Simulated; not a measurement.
# What PBE and CCSD(T) cost for Si2H2SCl2F2

Si2H2SCl2F2 has 9 atoms, and is taken here with a charge of +1 and with spin multiplicity 2. A run at the CCSD(T)/def2-TZVPP level (300 basis functions) needed 30 s, on one NVIDIA H100 GPU and 2 threads of an AMD EPYC 7R13 (Zen 3). Every run below took under a minute.

Neighbour distances: Si–Cl 2.03 Å, Si–S 2.11 to 2.13 Å, Si–F 1.58 Å, Si–H 1.47 Å. Single points, computed with an electronic-structure code. Settings: unrestricted. Hardware for each run: one NVIDIA H100 GPU and 2 threads of an AMD EPYC 7R13 (Zen 3).

| Method | Basis | Energy (hartree) | Correlation energy (hartree) | Wall time | Notes |
| --- | --- | --- | --- | --- | --- |
| PBE-D4 | def2-TZVPP (300 functions) | −2097.53041 | – | 10 s |  |
| r²SCAN-D4 | def2-TZVPP (300 functions) | −2098.33650 | – | 14 s |  |
| B3LYP-D4 | def2-TZVPP (300 functions) | −2098.64341 | – | 11 s |  |
| PBE0-D4 | def2-TZVPP (300 functions) | −2097.67844 | – | 8.0 s |  |
| ωB97M-V | def2-TZVPP (300 functions) | −2098.39262 | – | 12 s |  |
| B2PLYP | def2-TZVPP (300 functions) | −2097.81264 | – | 8.0 s | 27 frozen orbitals |
| MP2 | def2-QZVPP (524 functions) | −2095.97194 | −1.35841 | 11 s | 27 frozen orbitals |
| CCSD(T) | def2-TZVPP (300 functions) | −2095.90103 | −1.35280 | 30 s | 27 frozen orbitals |

No ratio to PBE-D4/def2-TZVPP is drawn for the higher levels, because of different settings or searches for a lower state.

The CCSD(T)/def2-TZVPP run was launched with `dft run in.yaml --threads 2 --pin off --events-out ev --progress --plain --max-ram 32768MiB --backend cuda --devices 0, --max-vram 18GiB`.

Times are wall-clock times, each measured once on a host shared with other jobs, which makes it rough. Other jobs may have used the GPU too. The program was a development build of December 2026, and later builds may differ in speed. Unless noted, its times include a search for a lower state from other starts. The results hold for the settings shown, and need not be converged.
